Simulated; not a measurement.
YScO3: results and run times by method

The system is a periodic cell of composition YScO3. A run at the HSE06 level (80 atoms, 1×1×1 k mesh) needed 20 s, on one NVIDIA GB200 GPU and 8 threads of an Arm Neoverse V2. Every run below took under a minute.

Cell: 80 atoms, space group P1, edges of 10.171 Å, angles of 90°, 13.15 Å³ per atom. Single point with forces, populations and analysis of states, run with an electronic-structure code. Settings: plane waves to 420 eV with PAW; a 1×1×1 k mesh; no spin polarisation. HSE06 took 20 s on one NVIDIA GB200 GPU and 8 threads of an Arm Neoverse V2. Result: gap 5.84 eV, largest force 0.075 eV/Å.

Starting cell: 80 atoms, space group P1, edges of 10.166 Å, angles of 90°, 13.13 Å³ per atom. Relaxation of the atoms and part of the cell, computed with an electronic-structure code. Further output: populations. Settings: plane waves to 420 eV with PAW; a 1×1×1 shifted k mesh; no spin polarisation; symmetry off. PBEsol took 5.8 s on one NVIDIA GB200 GPU and 8 threads of an Arm Neoverse V2. Result: relaxed volume 13.15 Å³/atom, gap 4.34 eV.

The HSE06 run was launched with:
    dft run in.yaml --threads 8 --pin off --max-ram 118750MiB --runs-dir r --events-out ev --progress --plain --backend cuda --devices 0, --max-vram 170GiB

Times are wall-clock times, each measured once on a shared host, where other jobs can slow it. Other jobs may have used the GPU too. The program was a development build of December 2026, and later builds may differ in speed. Gaps are read on the k mesh, which can miss the band edges. The results hold for the settings shown, and need not be converged.
